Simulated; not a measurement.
# GeN2H2: results and run times by method

GeN2H2 (SMILES [NH-][N+]#[GeH]) has 5 atoms, and is taken here as neutral and with spin multiplicity 1. A run at the r²SCAN-D4/def2-SVP level (70 basis functions) finished in 0.87 s, on 2 threads of an Intel Xeon Platinum 8259CL (Cascade Lake). Every run below took under ten seconds.

Neighbour distances: Ge–N 1.71 Å, N–N 1.22 Å, Ge–H 1.60 Å, N–H 1.04 Å. Single points, computed with an electronic-structure code. Each run used 2 threads of an Intel Xeon Platinum 8259CL (Cascade Lake).
- r²SCAN-D4 (def2-SVP, 70 functions; no search from other starts): 0.87 s; energy −2187.21823 hartree, HOMO–LUMO gap 2.81 eV
- HF (STO-3G, 30 functions): 0.18 s; energy −2160.28700 hartree

No ratio is drawn from the two times, since the runs differ in settings.

The r²SCAN-D4/def2-SVP run was launched with `dft run input.yaml --threads 2 --pin off --max-ram 4350MiB --events-out events.jsonl --progress --plain --runs-dir runs`.

Times are wall-clock times, each measured once on a shared host, where other jobs can slow it. The times of the program are those of a development build of December 2026. Unless noted, its times include a search for a lower state from other starts. The results hold for the settings shown, and need not be converged.
